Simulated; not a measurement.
How long does CCSD(T) take for CH3ClGeS?

CH3ClGeS (SMILES C[S][Ge][Cl]) has 7 atoms, and is taken here as neutral and with spin multiplicity 3, which need not be its ground state. A run at the CCSD(T)/def2-SVP level (97 basis functions) took 2.2 min, on 1 thread of an Arm Neoverse V1. Every run below took under five minutes.

Neighbour distances: Ge–Cl 2.20 Å, Ge–S 2.22 Å, C–S 1.81 Å, C–H 1.09 Å. Single points, computed with an electronic-structure code. Settings: def2-SVP (97 functions); unrestricted. Hardware for each run: 1 thread of an Arm Neoverse V1.

Method   Energy (hartree)  Correlation energy (hartree)  Wall time  Notes
PBE      −2973.98371       –                             18 s
revPBE   −2974.38549       –                             19 s
r²SCAN   −2974.63100       –                             43 s
HF       −2971.43201       –                             13 s
B3LYP    −2974.78510       –                             32 s
PBE0     −2974.11391       –                             31 s
ωB97M-V  −2974.52912       –                             4.1 min
B2PLYP   −2973.99427       –                             34 s       20 frozen orbitals
MP2      −2972.02486       −0.59285                      13 s       20 frozen orbitals
RPA@PBE  −2972.34182       −0.96508                      43 s       20 frozen orbitals
CCSD(T)  −2972.08230       −0.65029                      2.2 min    20 frozen orbitals

No ratio to PBE is drawn for the higher levels, because of different settings or searches for a lower state. MP2 gives 91 % of the correlation energy of CCSD(T).

The CCSD(T) run was launched with:
    dft run in.yaml --threads 1 --pin off --max-ram 2610MiB --events-out events.jsonl --progress --plain --runs-dir runs

Each time is the wall time of a single run on a shared host, where other jobs can slow it. The program was a development build of December 2026, and later builds may differ in speed. Unless noted, its times include a search for a lower state from other starts. Results belong to these settings; their convergence is not shown here.
